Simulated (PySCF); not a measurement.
# What LDA and PBE0 cost for C5H5NS

C5H5NS (SMILES CC(=C=S)CC#N) has 12 atoms, and is taken here as neutral and with spin multiplicity 1. An NMR calculation at the PBE0/pcSseg-1 level (151 basis functions) finished in 28 s in PySCF, on 1 thread of an Arm Neoverse N1.

Neighbour distances: C–S 1.56 Å, C–N 1.14 Å, C–C 1.30 to 1.52 Å, C–H 1.09 Å. NMR calculations with field gradients and a triplet excitation, run with PySCF 2.14.0 (with in-house routines). Settings: density fitting. Each one ran with 1 thread of an Arm Neoverse N1.

| Method | Basis | Mean C shielding (ppm) | Mean H shielding (ppm) | HOMO–LUMO gap (eV) | Wall time | Notes |
| --- | --- | --- | --- | --- | --- | --- |
| LDA | pcSseg-1 (151 functions) | 81.2 | 28.84 | 2.06 | 28 s |  |
| B97-2 | IGLO-II (197 functions) | 89.9 | 29.81 | 3.82 | 43 s |  |
| PBE0 | pcSseg-1 (151 functions) | 84.1 | 29.21 | 4.13 | 28 s | continuum solvent, cyclohexane |

No ratio to LDA/pcSseg-1 is drawn for B97-2/IGLO-II or PBE0/pcSseg-1, since the runs differ in settings.

Times are wall-clock times, each measured once on a shared host, where other jobs can slow it. Results belong to these settings; their convergence is not shown here.
